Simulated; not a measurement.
C4H5BrOSi: results and run times by method

C4H5BrOSi (SMILES OC1=CC=C[SiH]1Br) has 12 atoms, and is taken here as neutral and with spin multiplicity 1. A run at the CCSD(T)/def2-SVP level (145 basis functions) needed 53 s, on 2 threads of an Arm Neoverse V2. Every run below took under a minute.

Neighbour distances include: Si–Br 2.23 Å, Si–C 1.85 to 1.90 Å, C–O 1.34 Å, C–C 1.35 to 1.47 Å. Single points, run with an electronic-structure code. Each run used 2 threads of an Arm Neoverse V2.

Method   Basis                       Energy (hartree)  Correlation energy (hartree)  Wall time  Notes
MP2      def2-TZVPP (315 functions)  −3091.95798       −1.25113                      17 s       19 frozen orbitals
CCSD(T)  def2-SVP (145 functions)    −3091.12384       −1.10158                      53 s       19 frozen orbitals

No ratio is drawn from the two times, since the runs differ in settings.

Another geometry was used too. Neighbour distances include: Si–Br 2.23 Å, Si–C 1.87 to 1.90 Å, C–O 1.36 Å, C–C 1.34 to 1.45 Å. Single point, computed with an electronic-structure code. Settings: def2-SVP (145 functions); no search from other starts. r²SCAN-D4 took 3.3 s on 2 threads of an Arm Neoverse V2. Result: energy −3093.57954 hartree, HOMO–LUMO gap 2.81 eV.

The CCSD(T)/def2-SVP run was launched with:
    dft run input.yaml --threads 2 --pin off --max-ram 5220MiB --events-out events.jsonl --progress --plain --runs-dir runs

Each time is the wall time of a single run on a host shared with other jobs, which makes it rough. The program was a development build of December 2026, and later builds may differ in speed. Unless noted, its times include a search for a lower state from other starts. The results hold for the settings shown, and need not be converged.
